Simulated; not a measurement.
CaB15N16: results and run times by method

The system is a supercell of composition CaB15N16. A run at the HSE06 level (32 atoms, 1×1×1 shifted k mesh) needed 25 s, on 8 threads of an Arm Neoverse V1, building on an earlier run.

Cell: 32 atoms, edges of 6.277 Å, angles of 109.5°, 5.95 Å³ per atom. Single points with forces, run with an electronic-structure code. Settings: a 1×1×1 shifted k mesh; spin-polarised; total moment held. Hardware for each run: 8 threads of an Arm Neoverse V1.

Method  Basis                         Gap (eV)  Largest force (eV/Å)  Net moment (μB)  Wall time  Notes
PBE     PAW (an earlier set), 550 eV  0.44      0.004                 1.00             3.6 s
r²SCAN  PAW (an earlier set), 500 eV  0.60      0.144                 1.00             6.0 s
HSE06   PAW (an earlier set), 420 eV  1.33      0.140                 1.00             25 s       started from an earlier run; also populations, field gradients and analysis of states

No ratio to PBE is drawn for r²SCAN or HSE06, since the runs differ in settings. At one k point in this cell, the results of HSE06 may be off.

The HSE06 run was launched with:
    dft run input.yaml --threads 8 --pin off --max-ram 19783MiB --backend cpu --events-out ev --progress --plain --runs-dir out

Each time is the wall time of a single run on a host shared with other jobs, which makes it rough. The times of the program are those of a development build of December 2026. With spin, its times can include a search for a lower state. Gaps lie between the cell's highest filled and lowest empty level on the k mesh. The 1×1×1 mesh is coarse, and a denser one would cost more. Results belong to these settings; their convergence is not shown here.
